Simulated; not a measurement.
# The cost of calculations on NaSi26C26

The system is a supercell of composition NaSi26C26 with a charge of −1 per cell. A run at the HSE06 level (53 atoms, 1×1×1 shifted k mesh) took 39 s, on 8 threads of an Arm Neoverse V1, building on an earlier run. Every run below took under a minute.

Cell: 53 atoms, edges of 9.291 Å, angles of 60°, 10.70 Å³ per atom. Single points with forces, computed with an electronic-structure code. Settings: no spin polarisation. Hardware for each run: 8 threads of an Arm Neoverse V1.

| Method | Basis | k mesh | Gap (eV) | Largest force (eV/Å) | Wall time | Notes |
| --- | --- | --- | --- | --- | --- | --- |
| PBE | PAW (an earlier set), 420 eV | 2×2×2 shifted | 0.48 | 0.009 | 7.2 s | started from an earlier run; also populations and analysis of states |
| r²SCAN | PAW (an earlier set), 500 eV | 2×2×2 shifted | 0.61 | 0.166 | 20 s |  |
| HSE06 | PAW (an earlier set), 420 eV | 1×1×1 shifted | – | 0.601 | 39 s | started from an earlier run; also populations and analysis of states |

No ratio to PBE is drawn for r²SCAN or HSE06, since the runs differ in settings. At one k point in this cell, the results of HSE06 may be off.

The HSE06 run was launched with `dft run input.yaml --threads 8 --pin off --max-ram 18841MiB --backend cpu --events-out ev --progress --plain --runs-dir out`.

Times are wall-clock times, each measured once on a shared host, where other jobs can slow it. The times of the program are those of a development build of December 2026. Gaps lie between the cell's highest filled and lowest empty level on the k mesh. The 1×1×1 mesh is coarse, and a denser one would cost more. The results hold for the settings shown, and need not be converged.
